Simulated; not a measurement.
# What PBEsol and r²SCAN cost for Y2HgSe4

The system is a crystal of composition Y2HgSe4. A relaxation of cell and atoms at the r²SCAN+rVV10 level (7 atoms, 6×6×6 k mesh) finished in 98 s, on 4 threads of an Arm Neoverse V1. Every run below took under five minutes.

Starting cell: 7 atoms, space group R-3m, edges of 13.091 Å, angles of 18°, 26.73 Å³ per atom. Relaxation of cell and atoms, run with an electronic-structure code. Settings: plane waves to 500 eV with PAW; a 6×6×6 k mesh; no spin polarisation. r²SCAN+rVV10 took 98 s on 4 threads of an Arm Neoverse V1. Result: relaxed volume 27.09 Å³/atom, gap 1.32 eV.

Starting cell: 7 atoms, space group R-3m, edges of 13.620 Å, angles of 17.5°, 28.49 Å³ per atom. Relaxation of cell and atoms, run with an electronic-structure code. Settings: plane waves to 420 eV with PAW; a 6×6×6 k mesh; no spin polarisation. PBEsol took 27 s on 4 threads of an Arm Neoverse V1. Result: relaxed volume 26.73 Å³/atom, gap 1.04 eV.

The r²SCAN+rVV10 run was launched with `dft run input.yaml --threads 4 --pin off --max-ram 4608MiB --backend cpu --events-out ev --progress --plain --runs-dir out`.

Times are wall-clock times, each measured once on a shared host, where other jobs can slow it. The times of the program are those of a development build of December 2026. Gaps are read on the k mesh, which can miss the band edges. Results belong to these settings; their convergence is not shown here.
